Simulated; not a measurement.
# How long does r²SCAN take for Na2Ba?

The system is a crystal of composition Na2Ba. A relaxation of cell and atoms at the r²SCAN level (12 atoms, 5×5×3 k mesh) needed 72 s, on 4 threads of an Intel Xeon Platinum 8259CL (Cascade Lake).

Starting cell: 12 atoms, space group P6_3/mmc, edges of 7.393, 7.393 and 11.999 Å, angles of 90°, 90° and 120°, 47.33 Å³ per atom. Relaxations of cell and atoms, computed with an electronic-structure code. Settings: no spin polarisation.

| Method | Basis | k mesh | Relaxed volume (Å³/atom) | Gap (eV) | Wall time | Hardware |
| --- | --- | --- | --- | --- | --- | --- |
| PBE | PAW, 420 eV | 6×6×4 | 45.58 | none | 69 s | 1 thread, AMD EPYC 9R45 (Zen 5) |
| r²SCAN | PAW (an earlier set), 500 eV | 5×5×3 | 47.27 | none | 72 s | 4 threads, Intel Xeon Platinum 8259CL (Cascade Lake) |

No cost ratio is given, since the runs differ in hardware and settings.

The r²SCAN run was launched with `dft run input.yaml --threads 4 --pin off --max-ram 10240MiB --backend cpu --events-out ev --progress --plain --runs-dir out`.

Each time is the wall time of a single run on a host shared with other jobs, which makes it rough. The times of the program are those of a development build of December 2026. Results belong to these settings; their convergence is not shown here.
